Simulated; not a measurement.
Timings for CH5BO: HF and r²SCAN

CH5BO has 8 atoms, and is taken here with a charge of +1 and with spin multiplicity 2. A run at the r²SCAN-D4/def2-SVP level (67 basis functions) took 1.2 s, on 1 thread of an Intel Xeon 6975P-C (Granite Rapids). Every run below took under ten seconds.

Neighbour distances: B–C 1.43 Å, O–H 0.97 Å, C–H 1.09 Å, B–H 1.15 Å. No bond of normal length joins CH3B and H2O, which come within 2.00 Å. Single points, computed with an electronic-structure code. Settings: unrestricted. Each run used 1 thread of an Intel Xeon 6975P-C (Granite Rapids).

Method     Basis                    Energy (hartree)  Wall time  Notes
r²SCAN-D4  def2-SVP (67 functions)  −140.60041        1.2 s      no search from other starts
HF         STO-3G (20 functions)    −138.17543        0.12 s

No ratio is drawn from the two times, since the runs differ in settings.

The r²SCAN-D4/def2-SVP run was launched with:
    dft run input.yaml --threads 1 --pin off --max-ram 2610MiB --events-out events.jsonl --progress --plain --runs-dir runs

Each time is the wall time of a single run on a shared host, where other jobs can slow it. The times of the program are those of a development build of December 2026. Unless noted, its times include a search for a lower state from other starts. The results hold for the settings shown, and need not be converged.
